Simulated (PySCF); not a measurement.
# TbH5O at 2 levels of theory: results, times and hardware

TbH5O has 7 atoms, and is taken here with a charge of +1 and with spin multiplicity 1. A run at the CAM-B3LYP level (69 basis functions) needed 3.1 s in PySCF, on 2 threads of an Arm Neoverse V2, building on an earlier run. Every run below took under ten seconds.

Neighbour distances: Tb–O 2.26 Å, Tb–H 1.85 Å, O–H 0.97 Å. Single points with forces, computed with PySCF 2.14.0. Settings: Tb lcecp-2-SVP with ECP53, H def2-SVP, O def2-SVP (69 functions); density fitting; 7 f electrons in the core, outside the multiplicity; started from an earlier run. Each one ran with 2 threads of an Arm Neoverse V2.
- CAM-B3LYP: 3.1 s; energy −121.14252 hartree, HOMO–LUMO gap 8.23 eV
- ωB97X: 3.0 s; energy −121.18466 hartree, HOMO–LUMO gap 10.30 eV

No cost ratio is given, because of a start from an earlier run.

The CAM-B3LYP run was launched with `OMP_NUM_THREADS=2 python run.py`.

Each time is the wall time of a single run on a shared host, where other jobs can slow it. The results hold for the settings shown, and need not be converged.
